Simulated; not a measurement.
# C2H2N: results and run times by method

C2H2N (SMILES [C-]#[N+][CH2+]) has 5 atoms, and is taken here with a charge of +1 and with spin multiplicity 1. A run at the CCSD(T)/def2-TZVPP level (121 basis functions) needed 6.9 s, on 1 thread of an Intel Xeon Platinum 8488C (Sapphire Rapids).

Neighbour distances: C–N 1.19 to 1.26 Å, C–H 1.10 Å. Single points, run with an electronic-structure code. Hardware for each run: 1 thread of an Intel Xeon Platinum 8488C (Sapphire Rapids).

| Method | Basis | Energy (hartree) | Wall time | Notes |
| --- | --- | --- | --- | --- |
| r²SCAN-D4 | def2-SVP (52 functions) | −131.52365 | 0.68 s | no search from other starts |
| HF | STO-3G (17 functions) | −129.31863 | 0.08 s |  |

No ratio is drawn from the two times, since the runs differ in settings.

Another geometry was used too. Neighbour distances: C–N 1.22 to 1.29 Å, C–H 1.10 Å. Single point, computed with an electronic-structure code. Settings: def2-TZVPP (121 functions). CCSD(T) (3 frozen orbitals) took 6.9 s on 1 thread of an Intel Xeon Platinum 8488C (Sapphire Rapids). Result: energy −131.48779 hartree, correlation energy −0.48838 hartree.

The CCSD(T)/def2-TZVPP run was launched with `dft run input.yaml --threads 1 --pin off --max-ram 2610MiB --events-out events.jsonl --progress --plain --runs-dir runs`.

Each time is the wall time of a single run on a host shared with other jobs, which makes it rough. The program was a development build of December 2026, and later builds may differ in speed. Unless noted, its times include a search for a lower state from other starts. The results hold for the settings shown, and need not be converged.
